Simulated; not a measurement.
# What PBE and CCSD(T) cost for C3H8AlB

C3H8AlB (SMILES [BH2][Al]1[CH2][CH]1C) has 13 atoms, and is taken here as neutral and with spin multiplicity 1. A run at the CCSD(T)/def2-TZVPP level (278 basis functions) took 2.8 min, on 4 threads of an Arm Neoverse V2.

Neighbour distances include: Al–C 1.95 to 1.97 Å, Al–B 2.06 Å, C–C 1.51 to 1.52 Å, C–H 1.09 to 1.10 Å. Single points, run with an electronic-structure code. Hardware for each run: 4 threads of an Arm Neoverse V2.

| Method | Basis | Energy (hartree) | Correlation energy (hartree) | HOMO–LUMO gap (eV) | Dipole (D) | Wall time | Notes |
| --- | --- | --- | --- | --- | --- | --- | --- |
| PBE-D4 | def2-TZVPP (278 functions) | −386.03030 | – | 1.53 | 1.23 | 2.8 s | also forces |
| r²SCAN-D4 | def2-TZVPP (278 functions) | −386.25124 | – | 1.80 | 0.91 | 5.5 s | also forces |
| PBE0-D4 | def2-TZVPP (278 functions) | −386.07543 | – | 3.02 | – | 3.3 s |  |
| ωB97M-V | def2-TZVPP (278 functions) | −386.26089 | – | 6.65 | 0.48 | 13 s | also forces |
| ωB97X-V | def2-TZVPP (278 functions) | −386.28423 | – | 6.94 | – | 7.5 s |  |
| B2PLYP | def2-TZVPP (278 functions) | −386.10560 | – | – | – | 7.5 s | 9 frozen orbitals |
| MP2 | def2-QZVPP (538 functions) | −385.56061 | −0.73838 | – | – | 27 s | 9 frozen orbitals |
| CCSD(T) | def2-TZVPP (278 functions) | −385.59086 | −0.78202 | – | – | 2.8 min | 9 frozen orbitals |

With matching settings and hardware, r²SCAN-D4/def2-TZVPP took about 2.0 times as long as PBE-D4/def2-TZVPP, and ωB97M-V/def2-TZVPP about 4.6 times. No ratio to PBE-D4/def2-TZVPP is drawn for the other higher levels, since the runs differ in settings.

The CCSD(T)/def2-TZVPP run was launched with `dft run in.yaml --threads 4 --pin off --events-out ev --progress --plain --max-ram 10444MiB`.

Times are wall-clock times, each measured once on a shared host, where other jobs can slow it. The program was a development build of December 2026, and later builds may differ in speed. Unless noted, its times include a search for a lower state from other starts. The results hold for the settings shown, and need not be converged.
